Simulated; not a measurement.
# What PBE and r²SCAN cost for CaPtSb

The system is a crystal of composition CaPtSb. A relaxation of cell and atoms at the r²SCAN level (12 atoms, 4×6×3 k mesh) needed 3.6 min, on 2 threads of an AMD EPYC 9R45 (Zen 5), building on an earlier run.

Starting cell: 12 atoms, space group Pnma, edges of 7.330, 4.402 and 8.413 Å, angles of 90°, 22.62 Å³ per atom. Relaxation of cell and atoms, computed with an electronic-structure code. Further output: DOS, Bader charges, populations and fields on a grid. Settings: plane waves to 500 eV with PAW; a 4×6×3 k mesh; no spin polarisation; started from an earlier run. r²SCAN took 3.6 min on 2 threads of an AMD EPYC 9R45 (Zen 5). Result: relaxed volume 22.34 Å³/atom, no gap.

Starting cell: 12 atoms, space group Pnma, edges of 7.390, 4.587 and 7.922 Å, angles of 90°, 22.38 Å³ per atom. Relaxation of cell and atoms, run with an electronic-structure code. Settings: plane waves to 420 eV with PAW; a 6×8×6 k mesh; no spin polarisation. PBE took 9.2 min on 1 thread of an Arm Neoverse V2. Result: relaxed volume 22.79 Å³/atom, no gap.

The r²SCAN run was launched with `dft run input.yaml --threads 2 --pin off --max-ram 2560MiB --backend cpu --events-out ev --progress --plain --runs-dir out`.

Each time is the wall time of a single run on a shared host, where other jobs can slow it. The times of the program are those of a development build of December 2026. The results hold for the settings shown, and need not be converged.
